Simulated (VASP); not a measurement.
# MgAl2Cl2: results and run times by method

The system is a crystal of composition MgAl2Cl2. A run at the r²SCAN+SOC level (5 atoms, 5×5×3 k mesh) needed 17 min in VASP, with 1 MPI rank on an AMD EPYC (Zen 5).

Cell: 5 atoms, space group P-3m1, edges of 4.248, 4.248 and 9.127 Å, angles of 90°, 90° and 120°, 28.52 Å³ per atom. Single point with forces, stress and fields on a grid, run with VASP 6.6.1. Settings: plane waves to 520 eV with PAW (Al, Cl, Mg); a 5×5×3 k mesh; no spin polarisation. PBE took 19 s with 1 MPI rank on an Intel Xeon 6975P-C (Granite Rapids). Result: no gap, pressure −0.1 GPa.

Another cell: 5 atoms, space group P-3m1, edges of 4.210, 4.210 and 9.403 Å, angles of 90°, 90° and 120°, 28.87 Å³ per atom. Single point with forces, stress and populations, computed with VASP 6.6.1. Settings: plane waves to 660 eV with PAW (Al, Cl, Mg); a 5×5×3 k mesh; noncollinear spin. r²SCAN+SOC took 17 min with 1 MPI rank on an AMD EPYC (Zen 5). Result: pressure −0.1 GPa, largest force 0.021 eV/Å.

The time of r²SCAN+SOC includes a first step with PBE, which took 2.5 min.

Each step of the r²SCAN+SOC run was launched with `mpirun -np 1 vasp_ncl > vasp.out`.

Times are wall-clock times, each measured once on a shared host, where other jobs can slow it. The results hold for the settings shown, and need not be converged.
